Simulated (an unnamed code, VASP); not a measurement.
# How long does r²SCAN take for Na2TiF6?

The system is a periodic cell of composition Na2TiF6. A run at the r²SCAN level (27 atoms, 3×3×5 k mesh) finished in 48 s in the unnamed code, on 1 thread of an AMD EPYC 9R45 (Zen 5).

Cell: 27 atoms, space group P-3m1, edges of 9.427, 9.427 and 4.548 Å, angles of 90°, 90° and 120°, 12.96 Å³ per atom. Single points with forces, stress, populations and field gradients, computed with the unnamed code. Settings: a 3×3×5 k mesh; no spin polarisation. Each run used 1 thread of an AMD EPYC 9R45 (Zen 5).

| Method | Basis | Gap (eV) | Pressure (GPa) | Largest force (eV/Å) | Wall time |
| --- | --- | --- | --- | --- | --- |
| PBE | PAW, 420 eV | 4.85 | 4.4 | 0.211 | 19 s |
| r²SCAN | PAW, 500 eV | 5.31 | 0.6 | 0.163 | 48 s |

No cost ratio is given, since the runs differ in settings.

The cell is the same as above. Single point with forces, stress and field gradients, computed with VASP 6.6.1. Settings: plane waves to 520 eV with PAW (F, Na_pv, Ti_sv); a 3×3×5 k mesh; no spin polarisation. r²SCAN result: gap 5.33 eV, pressure 0.8 GPa, largest force 0.061 eV/Å.

The r²SCAN (unnamed code) run was launched with `dft run input.yaml --threads 1 --pin off --max-ram 2560MiB --backend cpu --events-out ev --progress --plain --runs-dir out`.

Times are wall-clock times, each measured once on a shared host, where other jobs can slow it. The times of the unnamed code are those of a development build of December 2026. Gaps are read on the k mesh, which can miss the band edges. The results hold for the settings shown, and need not be converged.
